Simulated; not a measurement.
# What MP2 and CCSD(T) cost for C5H11Al

C5H11Al has 17 atoms, and is taken here as neutral and with spin multiplicity 1. A run at the CCSD(T)/def2-SVP level (143 basis functions) needed 79 s, on 2 threads of an AMD EPYC (Zen 3). Every run below took under five minutes.

Neighbour distances: Al–C 1.97 to 2.21 Å, C–C 1.42 Å, C–H 1.10 to 1.11 Å. Single points, computed with an electronic-structure code. Each run used 2 threads of an AMD EPYC (Zen 3).

| Method | Basis | Energy (hartree) | Correlation energy (hartree) | Wall time | Notes |
| --- | --- | --- | --- | --- | --- |
| MP2 | def2-TZVPP (351 functions) | −438.67404 | −0.95350 | 36 s | 10 frozen orbitals |
| CCSD(T) | def2-SVP (143 functions) | −438.30113 | −0.88048 | 79 s | 10 frozen orbitals |

No cost ratio is given, since the runs differ in settings.

The CCSD(T)/def2-SVP run was launched with `dft run input.yaml --threads 2 --pin off --max-ram 5220MiB --events-out events.jsonl --progress --plain --runs-dir runs`.

Each time is the wall time of a single run on a shared host, where other jobs can slow it. The times of the program are those of a development build of December 2026. Unless noted, its times include a search for a lower state from other starts. The results hold for the settings shown, and need not be converged.
